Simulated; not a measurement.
# NaAl16N16: results and run times by method

The system is a supercell of composition NaAl16N16 with a charge of +1 per cell. A run at the HSE06 level (33 atoms, 1×1×1 shifted k mesh) took 12 s, on 8 threads of an Arm Neoverse V2. Every run below took under a minute.

Cell: 33 atoms, edges of 6.260, 6.260 and 10.035 Å, angles of 90°, 90° and 120°, 10.32 Å³ per atom. Single points with forces, computed with an electronic-structure code. Settings: no spin polarisation. Each run used 8 threads of an Arm Neoverse V2.

| Method | Basis | k mesh | Gap (eV) | Largest force (eV/Å) | Wall time |
| --- | --- | --- | --- | --- | --- |
| LDA | PAW (an earlier set), 420 eV | 1×1×1 shifted | 5.60 | 0.103 | 1.3 s |
| PBE | PAW (an earlier set), 420 eV | 2×2×2 shifted | 5.09 | 0.264 | 3.1 s |
| r²SCAN | PAW (an earlier set), 500 eV | 1×1×1 shifted | 6.36 | 0.114 | 2.6 s |
| HSE06 | PAW (an earlier set), 420 eV | 1×1×1 shifted | 7.09 | 0.106 | 12 s |

With matching settings and hardware, HSE06 took about 9.0 times as long as LDA. No ratio to LDA is drawn for r²SCAN, since the runs differ in settings. From LDA to HSE06 the gap goes from 5.60 to 7.09 eV.

The HSE06 run was launched with `dft run input.yaml --threads 8 --pin off --max-ram 19783MiB --backend cpu --events-out ev --progress --plain --runs-dir out`.

Times are wall-clock times, each measured once on a host shared with other jobs, which makes it rough. The program was a development build of December 2026, and later builds may differ in speed. Gaps lie between the cell's highest filled and lowest empty level on the k mesh. The 1×1×1 mesh is coarse, and a denser one would cost more. The results hold for the settings shown, and need not be converged.
